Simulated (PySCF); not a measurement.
# How long does PBE0 take for C6H6ClF?

C6H6ClF (SMILES FC1C=CC=C(Cl)C1) has 14 atoms, and is taken here as neutral and with spin multiplicity 1. A TDDFT calculation at the PBE0/def2-SVPD level (218 basis functions) took 86 s in PySCF, on 1 thread of an Intel Xeon at 2.5 GHz.

Neighbour distances: C–Cl 1.72 Å, C–F 1.40 Å, C–C 1.33 to 1.53 Å, C–H 1.08 to 1.10 Å. TDDFT calculations with polarisability, computed with PySCF 2.14.0 (with in-house routines). Settings: density fitting.
- B3LYP (6-31++G**, 184 functions; 1 singlet and 2 triplets; continuum solvent, cyclohexane): 21 s on 1 thread of an Arm Neoverse V2; lowest singlet excitation 4.45 eV, HOMO–LUMO gap 4.83 eV
- PBE0 (def2-SVPD, 218 functions; 6 singlets and 2 triplets): 86 s on 1 thread of an Intel Xeon at 2.5 GHz; lowest singlet excitation 4.62 eV, HOMO–LUMO gap 5.22 eV

No cost ratio is given, since the runs differ in hardware and settings.

Times are wall-clock times, each measured once on a host shared with other jobs, which makes it rough. Results belong to these settings; their convergence is not shown here.
